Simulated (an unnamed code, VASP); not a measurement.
# ReInSb2Te: results and run times by method

The system is a crystal of composition ReInSb2Te. A run at the r²SCAN level (5 atoms, 6×6×6 k mesh) finished in 46 s in the unnamed code, on 1 thread of an Intel Xeon Platinum 8259CL (Cascade Lake).

Starting cell: 5 atoms, space group P-4m2, edges of 4.866, 4.866 and 5.787 Å, angles of 90°, 27.40 Å³ per atom. Relaxation of cell and atoms, run with VASP 6.6.1. Settings: plane waves to 600 eV with PAW (In_d, Re, Sb, Te); a 4×4×3 k mesh; no spin polarisation; PBE. Result: relaxed volume 28.15 Å³/atom, no gap.

A busy host probably lengthened the run of PBE.

Another cell: 5 atoms, space group P-4m2, edges of 5.122, 5.122 and 5.392 Å, angles of 90°, 28.29 Å³ per atom. Single point with forces and stress, computed with the unnamed code. Settings: plane waves to 500 eV with PAW; a 6×6×6 k mesh; no spin polarisation. r²SCAN took 46 s on 1 thread of an Intel Xeon Platinum 8259CL (Cascade Lake). Result: no gap, pressure −1.5 GPa, largest force 0.011 eV/Å.

The r²SCAN run was launched with `dft run input.yaml --threads 1 --pin off --max-ram 2560MiB --backend cpu --events-out ev --progress --plain --runs-dir out`.

Each time is the wall time of a single run on a shared host, where other jobs can slow it. The times of the unnamed code are those of a development build of December 2026. The results hold for the settings shown, and need not be converged.
